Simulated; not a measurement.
# The cost of calculations on C4HK

C4HK (SMILES C#CC#[C][K]) has 6 atoms, and is taken here as neutral and with spin multiplicity 3, which need not be its ground state. A run at the PBE0/def2-TZVPD level (193 basis functions) took 60 s, on 2 threads of an Arm Neoverse V2. Every run below took under five minutes.

Neighbour distances: K–C 2.59 Å, C–C 1.22 to 1.37 Å, C–H 1.07 Å. Single point, computed with an electronic-structure code. Settings: def2-TZVPD (193 functions); unrestricted. PBE0 took 60 s on 2 threads of an Arm Neoverse V2. Result: energy −752.38189 hartree.

Another geometry was used too. Neighbour distances: K–C 2.48 Å, C–C 1.21 to 1.37 Å, C–H 1.05 Å. Single point, computed with an electronic-structure code. Settings: def2-SVP (85 functions); unrestricted; no search from other starts. r²SCAN-D4 took 30 s on 2 threads of an Arm Neoverse V2. Result: energy −752.36173 hartree.

The PBE0/def2-TZVPD run was launched with `dft run input.yaml --threads 2 --pin off --max-ram 4350MiB --events-out events.jsonl --progress --plain --runs-dir runs`.

Each time is the wall time of a single run on a shared host, where other jobs can slow it. The program was a development build of December 2026, and later builds may differ in speed. Unless noted, its times include a search for a lower state from other starts. The results hold for the settings shown, and need not be converged.
